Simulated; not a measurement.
# CBF5: results and run times by method

CBF5 (SMILES FB(F)C(F)(F)F) has 7 atoms, and is taken here as neutral and with spin multiplicity 3, which need not be its ground state. A run at the PBE0/def2-SVPD level (155 basis functions) finished in 7.5 s, on 2 threads of an Arm Neoverse V2. Every run below took under ten seconds.

Neighbour distances: C–F 1.33 to 1.34 Å, B–F 1.31 Å, B–C 1.61 Å. Single point, computed with an electronic-structure code. Settings: def2-SVPD (155 functions); unrestricted. PBE0 took 7.5 s on 2 threads of an Arm Neoverse V2. Result: energy −561.09519 hartree.

Another geometry was used too. Neighbour distances: C–F 1.34 to 1.35 Å, B–F 1.30 Å, B–C 1.64 Å. Single point, computed with an electronic-structure code. Settings: def2-SVP (98 functions); unrestricted; no search from other starts. r²SCAN-D4 took 3.6 s on 2 threads of an Arm Neoverse V2. Result: energy −561.37024 hartree.

The PBE0/def2-SVPD run was launched with `dft run input.yaml --threads 2 --pin off --max-ram 5220MiB --events-out events.jsonl --progress --plain --runs-dir runs`.

Each time is the wall time of a single run on a host shared with other jobs, which makes it rough. The program was a development build of December 2026, and later builds may differ in speed. Unless noted, its times include a search for a lower state from other starts. Results belong to these settings; their convergence is not shown here.
